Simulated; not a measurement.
# CH5AlSiSn at 2 levels of theory: results, times and hardware

CH5AlSiSn has 9 atoms, and is taken here as neutral and with spin multiplicity 1. A run at the r²SCAN-D4/def2-SVP level (101 basis functions) needed 2.4 s, on 2 threads of an Arm Neoverse V1. Every run below took under ten seconds.

Neighbour distances include: Sn–Si 2.60 Å, Sn–C 2.24 Å, Al–Si 2.52 Å, Al–C 2.05 Å. Single points, computed with an electronic-structure code. Hardware for each run: 2 threads of an Arm Neoverse V1.
- r²SCAN-D4 (def2-SVP, 101 functions; no search from other starts; core potential): 2.4 s; energy −787.05582 hartree
- HF (STO-3G, 55 functions): 0.64 s; energy −6528.10779 hartree

No ratio is drawn from the two times, since the runs differ in settings.

The r²SCAN-D4/def2-SVP run was launched with `dft run input.yaml --threads 2 --pin off --max-ram 4350MiB --events-out events.jsonl --progress --plain --runs-dir runs`.

Each time is the wall time of a single run on a shared host, where other jobs can slow it. The program was a development build of December 2026, and later builds may differ in speed. Unless noted, its times include a search for a lower state from other starts. The results hold for the settings shown, and need not be converged.
